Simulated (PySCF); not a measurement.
# The cost of calculations on C8H14N2Si

C8H14N2Si (SMILES c1ccn([SiH2]N2CCCC2)c1) has 25 atoms, and is taken here as neutral and with spin multiplicity 1. A run at the PBE0/def2-SVP level (228 basis functions) finished in 21 s in PySCF, on 1 thread of an AMD EPYC 7B13 (Zen 3). Every run below took under a minute.

Neighbour distances include: Si–N 1.71 to 1.76 Å, C–N 1.37 to 1.46 Å, C–C 1.36 to 1.53 Å, Si–H 1.46 Å. NMR calculation, computed with PySCF 2.14.0 (with in-house routines). Settings: 6-31G* (186 functions); density fitting. mPW1PW91 took 36 s on 1 thread of an AMD EPYC 7B13 (Zen 3). Result: mean C shielding 121.3 ppm, mean H shielding 28.37 ppm, HOMO–LUMO gap 6.89 eV.

The geometry is the same as above. Single point, computed with PySCF 2.14.0 (with in-house routines). Settings: def2-SVP (228 functions); density fitting. PBE0 took 21 s on 1 thread of an AMD EPYC 7B13 (Zen 3). Result: energy −711.28707 hartree, HOMO–LUMO gap 6.86 eV, dipole 2.57 D.

Times are wall-clock times, each measured once on a shared host, where other jobs can slow it. Results belong to these settings; their convergence is not shown here.
